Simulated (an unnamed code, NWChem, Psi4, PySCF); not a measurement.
What PBE and CCSD(T) cost for C3H8O2

C3H8O2 (SMILES COCCO) has 13 atoms, and is taken here as neutral and with spin multiplicity 1. A run at the CCSD(T)/def2-mTZVPP level (145 basis functions) took 79 s in the unnamed code, on 1 thread of an Arm Neoverse V1. Every run below took under ten minutes.

Neighbour distances: C–O 1.40 to 1.41 Å, C–C 1.51 Å, O–H 0.96 Å, C–H 1.09 to 1.10 Å. Single points, computed with the unnamed code.

Method   Basis                        Energy (hartree)  Correlation energy (hartree)  HOMO–LUMO gap (eV)  Wall time  Hardware                         Notes
PBE      def2-SVP (110 functions)     −269.01909        –                             6.46                8.7 s      1 thread, AMD EPYC 7R43 (Zen 3)
revPBE   def2-SVP (110 functions)     −269.25975        –                             6.51                11 s       1 thread, AMD EPYC 7R43 (Zen 3)
r²SCAN   def2-SVP (110 functions)     −269.19188        –                             7.59                18 s       1 thread, AMD EPYC 7R43 (Zen 3)
HF       def2-SVP (110 functions)     −267.75529        –                             16.31               7.5 s      1 thread, AMD EPYC 7R43 (Zen 3)
B3LYP    def2-SVP (110 functions)     −269.35044        –                             8.42                13 s       1 thread, AMD EPYC 7R43 (Zen 3)
PBE0     def2-SVP (110 functions)     −269.04452        –                             9.10                14 s       1 thread, AMD EPYC 7R43 (Zen 3)
ωB97M-V  def2-SVP (110 functions)     −269.22347        –                             13.18               92 s       1 thread, AMD EPYC 7R43 (Zen 3)
B2PLYP   def2-SVP (110 functions)     −269.07019        –                             –                   24 s       1 thread, AMD EPYC 7R43 (Zen 3)  5 frozen orbitals
MP2      def2-SVP (110 functions)     −268.55045        −0.79516                      –                   7.2 s      1 thread, AMD EPYC 7R43 (Zen 3)  5 frozen orbitals
RPA@PBE  def2-SVP (110 functions)     −268.98820        −1.27321                      –                   26 s       1 thread, AMD EPYC 7R43 (Zen 3)  5 frozen orbitals
CCSD(T)  def2-SVP (110 functions)     −268.62502        −0.86973                      –                   80 s       1 thread, AMD EPYC 7R43 (Zen 3)  5 frozen orbitals
CCSD(T)  def2-mTZVPP (145 functions)  −268.99342        −0.93819                      –                   79 s       1 thread, Arm Neoverse V1        5 frozen orbitals

On like hardware and at like settings, B2PLYP/def2-SVP took about 2.8 times as long as PBE/def2-SVP, MP2/def2-SVP about 0.83 times and RPA@PBE/def2-SVP about 3.0 times. A ratio under one can come from fewer iterations or a quieter host. No ratio to PBE/def2-SVP is drawn for CCSD(T)/def2-SVP or CCSD(T)/def2-mTZVPP, since the runs differ in hardware or settings. MP2/def2-SVP gives 91 % of the correlation energy of CCSD(T)/def2-SVP.

The geometry is the same as above. Single points, computed with Psi4 1.11. Settings: def2-SVP (110 functions).

Method  Energy (hartree)  Correlation energy (hartree)  HOMO–LUMO gap (eV)  Dipole (D)  Hardware                                                     Notes
PBE     −269.01909        –                             6.46                1.89        1 thread, Intel Xeon Platinum 8275CL (Skylake/Cascade Lake)  also forces
TPSS    −269.38648        –                             6.88                1.93        1 thread, Intel Xeon 6975P-C (Granite Rapids)
HF      −267.75529        –                             16.31               2.34        1 thread, Intel Xeon Platinum 8259CL (Cascade Lake)          also forces
PBE0    −269.04452        –                             9.09                2.06        1 thread, Intel Xeon 6975P-C (Granite Rapids)
B2PLYP  −269.07011        –                             –                   –           1 thread, Intel Xeon Platinum 8488C (Sapphire Rapids)        5 frozen orbitals; density fitting for correlation
MP2     −268.55045        −0.79516                      –                   –           1 thread, Intel Xeon Platinum 8259CL (Cascade Lake)          5 frozen orbitals
MP3     −268.59227        −0.83697                      –                   –           1 thread, Intel Xeon Platinum 8488C (Sapphire Rapids)        5 frozen orbitals
CCSD    −268.60358        −0.84829                      –                   –           1 thread, Intel Xeon 6975P-C (Granite Rapids)                5 frozen orbitals

MP2 gives 94 % of the correlation energy of CCSD.

The geometry is the same as above. Single points, computed with PySCF 2.14.0. Settings: def2-SVP (110 functions). Hardware for each run: 1 thread of an Intel Xeon at 2.7 GHz.

Method   Energy (hartree)  Correlation energy (hartree)  HOMO–LUMO gap (eV)  Dipole (D)  Notes
PBE      −269.01909        –                             6.46                1.89
r²SCAN   −269.19187        –                             7.59                2.00
PBE0     −269.04452        –                             9.09                2.06
B2PLYP   −269.07019        –                             –                   –           5 frozen orbitals
CCSD(T)  −268.62502        −0.86973                      –                   –           5 frozen orbitals

The geometry is the same as above. Single points, run with NWChem 7.3.0. Settings: def2-SVP (110 functions).

Method   Energy (hartree)  Correlation energy (hartree)  HOMO–LUMO gap (eV)  Dipole (D)  Hardware                                               Notes
PBE      −269.01909        –                             –                   –           1 thread, Intel Xeon 6975P-C (Granite Rapids)          also forces
M06-L    −269.30806        –                             7.60                2.00        1 thread, Intel Xeon Platinum 8488C (Sapphire Rapids)  also forces
HF       −267.75529        –                             –                   –           1 thread, Intel Xeon Platinum 8488C (Sapphire Rapids)  also forces
PBE0     −269.04452        –                             9.09                2.06        1 thread, Intel Xeon Platinum 8488C (Sapphire Rapids)  also forces
B2PLYP   −269.07019        –                             –                   –           1 thread, AMD EPYC 7R43 (Zen 3)                        5 frozen orbitals
MP2      −268.55045        −0.79516                      –                   –           1 thread, AMD EPYC 9B45 (Zen 5)                        5 frozen orbitals; also forces
CCSD(T)  −268.62502        −0.86973                      –                   –           1 thread, Intel Xeon Platinum 8581C (Emerald Rapids)   5 frozen orbitals

MP2 gives 91 % of the correlation energy of CCSD(T).

The CCSD(T)/def2-mTZVPP run was launched with:
    dft run run.yaml --threads 1 --pin off --max-ram 3480MiB --events-out events.jsonl --progress --plain --runs-dir runs

Times are wall-clock times, each measured once on a host shared with other jobs, which makes it rough. The times of the unnamed code are those of a development build of December 2026. Unless noted, its times include a search for a lower state from other starts. Results belong to these settings; their convergence is not shown here.
